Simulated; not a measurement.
The cost of calculations on Be32S31Cl

The system is a supercell of composition Be32S31Cl with a charge of +1 per cell. A run at the HSE06 level (64 atoms, 1×1×1 shifted k mesh) took 8.0 s, on one NVIDIA GB200 GPU and 8 threads of an Arm Neoverse V2.

Cell: 64 atoms, edges of 9.676 Å, angles of 90°, 14.15 Å³ per atom. Single point with forces, populations and analysis of states, computed with an electronic-structure code. Settings: plane waves to 420 eV with PAW; a 1×1×1 shifted k mesh; no spin polarisation; symmetry off. HSE06 took 8.0 s on one NVIDIA GB200 GPU and 8 threads of an Arm Neoverse V2. Result: largest force 0.059 eV/Å.

At one k point in this cell, the results of HSE06 may be off.

Starting cell: 64 atoms, edges of 9.676 Å, angles of 90°, 14.15 Å³ per atom. Its atoms' positions may differ from those above. Relaxation of the atoms, run with an electronic-structure code. Further output: populations. Settings: plane waves to 420 eV with PAW; a 1×1×1 shifted k mesh; no spin polarisation; symmetry off. PBEsol took 3.2 s on one NVIDIA GB200 GPU and 8 threads of an Arm Neoverse V2. Result: gap 3.58 eV.

The HSE06 run was launched with:
    dft run in.yaml --threads 8 --pin off --max-ram 118750MiB --runs-dir r --events-out ev --progress --plain --backend cuda --devices 0, --max-vram 170GiB

Times are wall-clock times, each measured once on a shared host, where other jobs can slow it. Other jobs may have used the GPU too. The times of the program are those of a development build of December 2026. Gaps lie between the cell's highest filled and lowest empty level on the k mesh. Results belong to these settings; their convergence is not shown here.
